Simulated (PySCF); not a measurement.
# CH3Br3Si: results and run times by method

CH3Br3Si (SMILES [SiH3]C(Br)(Br)Br) has 8 atoms, and is taken here as neutral and with spin multiplicity 1. A run at the M06-2X/def2-TZVP level (230 basis functions) finished in 23 s in PySCF, on 1 thread of an Arm Neoverse V2. Every run below took under a minute.

Neighbour distances: C–Br 1.94 Å, Si–C 1.92 Å, Si–H 1.49 Å. Single points, run with PySCF 2.14.0 (with in-house routines). Settings: density fitting. Each one ran with 1 thread of an Arm Neoverse V2.
- M06-L (def2-SVPD, 191 functions): 24 s; energy −8050.51731 hartree, HOMO–LUMO gap 4.52 eV, dipole 1.11 D
- HF (cc-pVDZ, 128 functions): 2.7 s; energy −8045.66964 hartree, HOMO–LUMO gap 12.85 eV, dipole 1.39 D
- M06-2X (def2-TZVP, 230 functions): 23 s; energy −8051.94734 hartree, HOMO–LUMO gap 8.25 eV, dipole 1.25 D

No ratio to M06-L/def2-SVPD is drawn for M06-2X/def2-TZVP, since the runs differ in settings.

Times are wall-clock times, each measured once on a shared host, where other jobs can slow it. The results hold for the settings shown, and need not be converged.
